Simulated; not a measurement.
# What PBE and B2PLYP cost for C12H8S2Se3

C12H8S2Se3 has 25 atoms, and is taken here with a charge of −1 and with spin multiplicity 2. A run at the B2PLYP/def2-TZVP level (638 basis functions) finished in 14 s, on one NVIDIA H100 GPU and 2 threads of an AMD EPYC 7R13 (Zen 3), building on an earlier run.

Neighbour distances include: C–Se 1.89 to 1.91 Å, C–S 1.76 Å, C–C 1.39 to 1.44 Å, S–H 1.36 Å. Single points, run with an electronic-structure code. Settings: def2-TZVP (638 functions); unrestricted; no search from other starts; density fitting. Each one ran with one NVIDIA H100 GPU and 2 threads of an AMD EPYC 7R13 (Zen 3).

| Method | Energy (hartree) | Wall time | Notes |
| --- | --- | --- | --- |
| PBE-D4 | −8461.38375 | 6.0 s | started from an earlier run |
| PBE0-D4 | −8461.68719 | 9.5 s |  |
| B2PLYP | −8461.51865 | 14 s | 49 frozen orbitals; started from an earlier run |

No ratio to PBE-D4 is drawn for PBE0-D4 or B2PLYP, because of different settings or a start from an earlier run. The highest filled level lies above zero in at least one run, where the extra charge is then held only by the finite basis. ⟨S²⟩ of the unrestricted determinant reaches 0.90, against 0.75 for a pure spin state.

The B2PLYP run was launched with `dft run in.yaml --threads 2 --pin off --events-out ev --progress --plain --max-ram 32768MiB --backend cuda --devices 0, --max-vram 18GiB`.

Each time is the wall time of a single run on a shared host, where other jobs can slow it. Other jobs may have used the GPU too. The times of the program are those of a development build of December 2026. Results belong to these settings; their convergence is not shown here.
